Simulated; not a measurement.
CHMgSi: results and run times by method

CHMgSi (SMILES [MgH][C]#[Si]) has 4 atoms, and is taken here as neutral and with spin multiplicity 2. A run at the CCSD(T)/def2-TZVPP level (119 basis functions) finished in 74 s, on 1 thread of an Intel Xeon at 2.5 GHz (Skylake/Cascade Lake). Every run below took under five minutes.

Neighbour distances: Si–C 1.73 Å, Mg–C 2.05 Å, Mg–H 1.66 Å. Single points, computed with an electronic-structure code. Settings: unrestricted. Each one ran with 1 thread of an Intel Xeon at 2.5 GHz (Skylake/Cascade Lake).

Method     Basis                    Energy (hartree)  Wall time  Notes
r²SCAN-D4  def2-SVP (55 functions)  −527.85323        5.1 s      no search from other starts
HF         STO-3G (24 functions)    −520.52078        3.3 s

No ratio is drawn from the two times, since the runs differ in settings. ⟨S²⟩ of the unrestricted determinant reaches 1.40, against 0.75 for a pure spin state.

Another geometry was used too. Neighbour distances: Si–C 1.73 Å, Mg–C 2.07 Å, Mg–H 1.71 Å. Single point, run with an electronic-structure code. Settings: def2-TZVPP (119 functions); unrestricted. CCSD(T) (7 frozen orbitals) took 74 s on 1 thread of an Intel Xeon at 2.5 GHz (Skylake/Cascade Lake). Result: energy −527.35271 hartree, correlation energy −0.47020 hartree.

⟨S²⟩ of the unrestricted determinant reaches 1.11, against 0.75 for a pure spin state. The T1 diagnostic reaches 0.053, so coupled cluster is less dependable here than usual.

The CCSD(T)/def2-TZVPP run was launched with:
    dft run input.yaml --threads 1 --pin off --max-ram 2610MiB --events-out events.jsonl --progress --plain --runs-dir runs

Each time is the wall time of a single run on a host shared with other jobs, which makes it rough. The program was a development build of December 2026, and later builds may differ in speed. Unless noted, its times include a search for a lower state from other starts. Results belong to these settings; their convergence is not shown here.
